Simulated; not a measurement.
C4H6BFSi: results and run times by method

C4H6BFSi (SMILES BC1=CC=C[SiH]1F) has 13 atoms, and is taken here as neutral and with spin multiplicity 3, which need not be its ground state. A run at the PBE0/def2-SVPD level (195 basis functions) needed 31 s, on 2 threads of an Intel Xeon at 2.5 GHz (Skylake/Cascade Lake). Every run below took under a minute.

Neighbour distances include: Si–F 1.63 Å, Si–C 1.87 to 1.88 Å, C–C 1.36 to 1.48 Å, B–C 1.53 Å. Single point, computed with an electronic-structure code. Settings: def2-SVPD (195 functions); unrestricted. PBE0 took 31 s on 2 threads of an Intel Xeon at 2.5 GHz (Skylake/Cascade Lake). Result: energy −569.41613 hartree.

Another geometry was used too. Neighbour distances include: Si–F 1.62 Å, Si–C 1.88 to 1.90 Å, C–C 1.34 to 1.45 Å, B–C 1.53 Å. Single point, run with an electronic-structure code. Settings: def2-SVP (132 functions); unrestricted; no search from other starts. r²SCAN-D4 took 20 s on 2 threads of an Intel Xeon at 2.5 GHz (Skylake/Cascade Lake). Result: energy −569.66250 hartree.

The PBE0/def2-SVPD run was launched with:
    dft run input.yaml --threads 2 --pin off --max-ram 5220MiB --events-out events.jsonl --progress --plain --runs-dir runs

Times are wall-clock times, each measured once on a host shared with other jobs, which makes it rough. The times of the program are those of a development build of December 2026. Unless noted, its times include a search for a lower state from other starts. Results belong to these settings; their convergence is not shown here.
